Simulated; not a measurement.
# What PBE and CCSD(T) cost for CH3BCl

CH3BCl (SMILES [CH2]BCl) has 6 atoms, and is taken here as neutral and with spin multiplicity 2. A run at the CCSD(T)/def2-TZVPP level (146 basis functions) took 73 s, on 2 threads of an Arm Neoverse N1. Every run below took under five minutes.

Neighbour distances: B–Cl 1.76 Å, B–C 1.52 Å, C–H 1.09 Å, B–H 1.19 Å. Single points, run with an electronic-structure code. Settings: def2-TZVPP (146 functions); unrestricted. Each run used 2 threads of an Arm Neoverse N1.

| Method | Energy (hartree) | Correlation energy (hartree) | Wall time | Notes |
| --- | --- | --- | --- | --- |
| PBE-D4 | −524.68970 | – | 3.6 s |  |
| r²SCAN-D4 | −524.90723 | – | 7.5 s |  |
| B3LYP-D4 | −525.00773 | – | 4.3 s |  |
| PBE0-D4 | −524.74207 | – | 4.3 s |  |
| ωB97M-V | −524.91574 | – | 14 s |  |
| CCSD(T) | −524.32792 | −0.48897 | 73 s | 7 frozen orbitals |

No ratio to PBE-D4 is drawn for the higher levels, because of different settings or searches for a lower state.

The CCSD(T) run was launched with `dft run in.yaml --threads 2 --pin off --events-out ev --progress --plain --max-ram 4352MiB`.

Times are wall-clock times, each measured once on a host shared with other jobs, which makes it rough. The times of the program are those of a development build of December 2026. Unless noted, its times include a search for a lower state from other starts. Results belong to these settings; their convergence is not shown here.
